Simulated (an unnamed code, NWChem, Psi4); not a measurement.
# CH2I2 at 18 levels of theory: results, times and hardware

CH2I2 (SMILES ICI) has 5 atoms, and is taken here as neutral and with spin multiplicity 1. A run at the CCSD(T)/def2-SVP level (76 basis functions) needed 22 s in the unnamed code, on 1 thread of an Arm Neoverse V1.

Neighbour distances: C–I 2.12 Å, C–H 1.08 Å. Single points, computed with the unnamed code. Settings: def2-SVP (76 functions); core potential. Each one ran with 1 thread of an Arm Neoverse V1.

| Method | Energy (hartree) | Correlation energy (hartree) | HOMO–LUMO gap (eV) | Wall time | Notes |
| --- | --- | --- | --- | --- | --- |
| PBE | −634.58697 | – | 3.58 | 6.0 s |  |
| SVWN5 | −633.47533 | – | 3.55 | 4.2 s |  |
| r²SCAN | −634.87136 | – | 3.99 | 13 s |  |
| HF | −632.28756 | – | 11.45 | 2.6 s |  |
| B3LYP | −634.85473 | – | 5.10 | 8.1 s |  |
| PBE0 | −634.64414 | – | 5.57 | 8.4 s |  |
| ωB97M-V | −634.60441 | – | 9.70 | 79 s |  |
| B2PLYP | −634.05371 | – | – | 11 s | 9 frozen orbitals |
| MP2 | −632.67220 | −0.38463 | – | 3.3 s | 9 frozen orbitals |
| RPA@PBE | −632.86933 | −0.60611 | – | 11 s | 9 frozen orbitals |
| CCSD(T) | −632.70855 | −0.42099 | – | 22 s | 9 frozen orbitals |

At the same numerical settings on the same kind of machine, B2PLYP took about 1.8 times as long as PBE, MP2 about 0.55 times and RPA@PBE about 1.9 times. A ratio under one can come from fewer iterations or a quieter host. No ratio to PBE is drawn for CCSD(T), since the runs differ in settings. MP2 gives 91 % of the correlation energy of CCSD(T).

The geometry is the same as above. Single points, run with Psi4 1.11. Settings: def2-SVP (76 functions); core potential.

| Method | Energy (hartree) | Correlation energy (hartree) | HOMO–LUMO gap (eV) | Dipole (D) | Hardware | Notes |
| --- | --- | --- | --- | --- | --- | --- |
| PBE | −634.58697 | – | 3.58 | 1.07 | 1 thread, Intel Xeon Platinum 8488C (Sapphire Rapids) | also forces |
| M06-L | −634.99702 | – | 3.91 | 0.96 | 1 thread, Intel Xeon Platinum 8488C (Sapphire Rapids) | also forces |
| HF | −632.28756 | – | 11.45 | 1.26 | 1 thread, Intel Xeon 6975P-C (Granite Rapids) | also forces |
| CAM-B3LYP | −634.64342 | – | 7.91 | 1.11 | 1 thread, Intel Xeon Platinum 8488C (Sapphire Rapids) | also forces |
| DSD-PBEP86 | −633.59615 | – | – | – | 1 thread, Intel Xeon 6975P-C (Granite Rapids) | 9 frozen orbitals; density fitting for correlation |
| MP2 | −632.67220 | −0.38463 | – | – | 1 thread, Intel Xeon 6975P-C (Granite Rapids) | 9 frozen orbitals |
| MP3 | −632.69197 | −0.40441 | – | – | 1 thread, Intel Xeon 6975P-C (Granite Rapids) | 9 frozen orbitals |
| CCSD(T) | −632.70855 | −0.42099 | – | – | 1 thread, Intel Xeon Platinum 8488C (Sapphire Rapids) | 9 frozen orbitals |

MP2 gives 91 % of the correlation energy of CCSD(T).

Neighbour distances at the start: C–I 2.16 Å, C–H 1.10 Å. Geometry optimisations, computed with the unnamed code. Settings: core potential.

| Method | Basis | Energy (hartree) | Dipole (D) | Wall time | Hardware | Notes |
| --- | --- | --- | --- | --- | --- | --- |
| PBE-D4 | def2-SVP (76 functions) | −634.59349 | 1.07 | 4.4 s | 2 threads, Intel Xeon Platinum 8375C (Ice Lake) |  |
| r²SCAN-D4 | def2-TZVPP (159 functions) | −634.94134 | 1.21 | 15 s | 4 threads, Arm Neoverse V2 |  |
| PBE0-D4 | def2-TZVPP (159 functions) | −634.71581 | 1.17 | 14 s | 4 threads, Arm Neoverse V1 |  |
| B2PLYP | def2-TZVPP (159 functions) | −634.36285 | – | 47 s | 4 threads, Arm Neoverse V2 | 9 frozen orbitals |

No ratio to PBE-D4/def2-SVP is drawn for r²SCAN-D4/def2-TZVPP, PBE0-D4/def2-TZVPP or B2PLYP/def2-TZVPP, since the runs differ in hardware and settings.

Neighbour distances: C–I 2.12 Å, C–H 1.08 Å. Single points, run with NWChem 7.3.0. Settings: def2-SVP (76 functions); core potential.

| Method | Energy (hartree) | Correlation energy (hartree) | HOMO–LUMO gap (eV) | Dipole (D) | Hardware | Notes |
| --- | --- | --- | --- | --- | --- | --- |
| PBE | −634.58697 | – | – | – | 1 thread, Intel Xeon Platinum 8259CL (Cascade Lake) | also forces |
| r²SCAN | −634.87136 | – | – | 1.17 | 1 thread, Intel Xeon Platinum 8259CL (Cascade Lake) | also forces |
| HF | −632.28756 | – | 11.45 | 1.26 | 1 thread, Intel Xeon Platinum 8488C (Sapphire Rapids) | also forces |
| PBE0 | −634.64414 | – | 5.57 | 1.12 | 1 thread, Intel Xeon Platinum 8259CL (Cascade Lake) | also forces |
| B2PLYP | −634.05371 | – | – | – | 1 thread, Intel Xeon 6975P-C (Granite Rapids) | 9 frozen orbitals |
| MP2 | −632.67220 | −0.38463 | – | – | 1 thread, Intel Xeon Platinum 8488C (Sapphire Rapids) | 9 frozen orbitals; also forces |
| MP3 | −632.69197 | −0.40441 | – | – | 1 thread, Intel Xeon 6975P-C (Granite Rapids) | 9 frozen orbitals |
| CCSD(T) | −632.70855 | −0.42099 | – | – | 1 thread, Intel Xeon Platinum 8488C (Sapphire Rapids) | 9 frozen orbitals |

MP2 gives 91 % of the correlation energy of CCSD(T).

The CCSD(T)/def2-SVP (unnamed code) run was launched with `dft run run.yaml --threads 1 --pin off --max-ram 3480MiB --events-out events.jsonl --progress --plain --runs-dir runs`.

Times are wall-clock times, each measured once on a shared host, where other jobs can slow it. The times of the unnamed code are those of a development build of December 2026. Unless noted, its times include a search for a lower state from other starts. Results belong to these settings; their convergence is not shown here.
